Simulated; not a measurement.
# CH3ClF2Sn at 2 levels of theory: results, times and hardware

CH3ClF2Sn (SMILES [CH3][Sn]([F])([F])[Cl]) has 8 atoms, and is taken here as neutral and with spin multiplicity 3, which need not be its ground state. A run at the PBE0/def2-TZVPD level (246 basis functions) finished in 20 s, on 2 threads of an Intel Xeon 6975P-C (Granite Rapids). Every run below took under a minute.

Neighbour distances: Sn–Cl 2.34 Å, Sn–F 1.93 Å, Sn–C 2.14 Å, C–H 1.10 Å. Single point, run with an electronic-structure code. Settings: def2-TZVPD (246 functions); unrestricted; core potential. PBE0 took 20 s on 2 threads of an Intel Xeon 6975P-C (Granite Rapids). Result: energy −913.76181 hartree.

Another geometry was used too. Neighbour distances: Sn–Cl 2.29 Å, Sn–F 1.99 Å, Sn–C 2.20 Å, C–H 1.08 Å. Single point, computed with an electronic-structure code. Settings: def2-SVP (101 functions); unrestricted; no search from other starts; core potential. r²SCAN-D4 took 1.9 s on 2 threads of an Intel Xeon 6975P-C (Granite Rapids). Result: energy −913.62843 hartree.

The PBE0/def2-TZVPD run was launched with `dft run input.yaml --threads 2 --pin off --max-ram 4350MiB --events-out events.jsonl --progress --plain --runs-dir runs`.

Times are wall-clock times, each measured once on a shared host, where other jobs can slow it. The times of the program are those of a development build of December 2026. Unless noted, its times include a search for a lower state from other starts. Results belong to these settings; their convergence is not shown here.
